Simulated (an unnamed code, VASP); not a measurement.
# The cost of calculations on YSO4F

The system is a periodic cell of composition YSO4F. A run at the r²SCAN level (28 atoms, 3×3×4 k mesh) took 3.3 min in the unnamed code, on 1 thread of an Intel Xeon at 2.5 GHz (Skylake/Cascade Lake).

Cell: 28 atoms, space group Pnma, edges of 8.412, 7.003 and 6.452 Å, angles of 90°, 13.57 Å³ per atom. Single points with forces, stress, populations and field gradients, run with the unnamed code. Settings: a 3×3×4 k mesh; no spin polarisation. Hardware for each run: 1 thread of an Intel Xeon at 2.5 GHz (Skylake/Cascade Lake).

| Method | Basis | Gap (eV) | Pressure (GPa) | Largest force (eV/Å) | Wall time | Notes |
| --- | --- | --- | --- | --- | --- | --- |
| PBE | PAW, 420 eV | 5.89 | 0.4 | 0.345 | 1.8 min | also fields on a grid |
| r²SCAN | PAW, 500 eV | 6.55 | −4.1 | 0.381 | 3.3 min |  |

The cell is the same as above. Single point with forces, stress and field gradients, computed with VASP 6.6.1. Settings: plane waves to 580 eV with PAW (F, O, S, Y_sv); a 3×3×4 k mesh; no spin polarisation. r²SCAN result: gap 6.57 eV, pressure −5.1 GPa, largest force 0.611 eV/Å.

The forces show that the atoms are well away from equilibrium.

The r²SCAN (unnamed code) run was launched with `dft run input.yaml --threads 1 --pin off --max-ram 3072MiB --backend cpu --events-out ev --progress --plain --runs-dir out`.

Each time is the wall time of a single run on a host shared with other jobs, which makes it rough. The unnamed code was a development build of December 2026, and later builds may differ in speed. Gaps are read on the k mesh, which can miss the band edges. Results belong to these settings; their convergence is not shown here.
